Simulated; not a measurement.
# Timings for Ga4H4Se4: PBE, PBE0 and more

Ga4H4Se4 has 12 atoms, and is taken here with a charge of −1 and with spin multiplicity 2. A run at the PBE0-D4/def2-TZVP level (408 basis functions) needed 33 s, on one NVIDIA H100 GPU and 2 threads of an AMD EPYC 7R13 (Zen 3). Every run below took under a minute.

Neighbour distances: Ga–Se 2.50 to 2.51 Å, Ga–H 1.57 Å. Single points, run with an electronic-structure code. Settings: def2-TZVP (408 functions); unrestricted; no search from other starts; density fitting. Each one ran with one NVIDIA H100 GPU and 2 threads of an AMD EPYC 7R13 (Zen 3).

| Method | Energy (hartree) | Wall time | Notes |
| --- | --- | --- | --- |
| PBE-D4 | −17305.87293 | 13 s | started from an earlier run |
| HF | −17295.04394 | 12 s | started from an earlier run |
| PBE0-D4 | −17306.33698 | 33 s |  |

No ratio to PBE-D4 is drawn for PBE0-D4, since the runs differ in settings. The highest filled level lies above zero in at least one run, where the extra charge is then held only by the finite basis.

The PBE0-D4 run was launched with `dft run in.yaml --threads 2 --pin off --events-out ev --progress --plain --max-ram 32768MiB --backend cuda --devices 0, --max-vram 18GiB`.

Times are wall-clock times, each measured once on a shared host, where other jobs can slow it. Other jobs may have used the GPU too. The times of the program are those of a development build of December 2026. The results hold for the settings shown, and need not be converged.
